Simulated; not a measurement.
# How long does ωB97 take for InGaBGeSiP2H11?

InGaBGeSiP2H11 has 18 atoms, and is taken here with a charge of −1 and with spin multiplicity 2. A run at the ωB97/x2c-TZVPPall level (467 basis functions) needed 28 s, on one NVIDIA H100 GPU and 4 threads of an AMD EPYC 7R13 (Zen 3).

Neighbour distances include: In–Ga 2.82 Å, Ga–Ge 2.62 Å, Ge–P 2.22 Å, Ga–B 1.95 Å. No bond of normal length joins InGaBGeSiP2H10 and H, which come within 1.82 Å. The geometry need not be a minimum. Single point, run with an electronic-structure code. Settings: def2-SVPD (288 functions); unrestricted; core potential. LC-ωPBE took 19 s on one NVIDIA H100 GPU and 4 threads of an AMD EPYC 7R13 (Zen 3). Result: energy −5193.79808 hartree.

Another geometry was used too. Neighbour distances include: In–Ga 2.50 Å, Ga–Ge 2.55 Å, Ge–P 2.37 Å, Ga–B 2.06 Å. The geometry need not be a minimum. Single point, computed with an electronic-structure code. Settings: x2c-TZVPPall (467 functions); unrestricted. ωB97 took 28 s on one NVIDIA H100 GPU and 4 threads of an AMD EPYC 7R13 (Zen 3). Result: energy −10930.58885 hartree.

The ωB97/x2c-TZVPPall run was launched with `dft run in.yaml --threads 4 --pin off --events-out ev --progress --plain --max-ram 66560MiB --backend cuda --devices 0, --max-vram 37GiB`.

Each time is the wall time of a single run on a host shared with other jobs, which makes it rough. Other jobs may have used the GPU too. The program was a development build of December 2026, and later builds may differ in speed. Unless noted, its times include a search for a lower state from other starts. Results belong to these settings; their convergence is not shown here.
